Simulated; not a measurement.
# The cost of calculations on BSiH3Te

BSiH3Te has 6 atoms, and is taken here as neutral and with spin multiplicity 1. A geometry optimisation at the PBE0-D4/def2-TZVP level (136 basis functions) finished in 51 s, on 2 threads of an Arm Neoverse V1. Every run below took under a minute.

Neighbour distances at the start: Si–Te 2.77 Å, B–Te 1.98 Å, Si–H 1.55 Å, B–H 1.20 Å. Geometry optimisation, run with an electronic-structure code. Settings: def2-TZVP (136 functions); core potential. PBE0-D4 took 51 s on 2 threads of an Arm Neoverse V1. Result: energy −584.03314 hartree, dipole 0.49 D.

Neighbour distances at the start: Si–Te 1.82 Å, B–Te 2.04 Å, Si–H 1.48 Å, B–H 1.15 Å. Geometry optimisation, computed with an electronic-structure code. Settings: def2-SVP (73 functions); core potential. PBE-D4 took 19 s on 2 threads of an Arm Neoverse V1. Result: energy −583.75665 hartree, dipole 3.15 D.

The PBE0-D4/def2-TZVP run was launched with `dft run in.yaml --threads 2 --pin off --events-out ev --progress --plain --max-ram 4352MiB`.

Each time is the wall time of a single run on a shared host, where other jobs can slow it. The times of the program are those of a development build of December 2026. Unless noted, its times include a search for a lower state from other starts. Results belong to these settings; their convergence is not shown here.
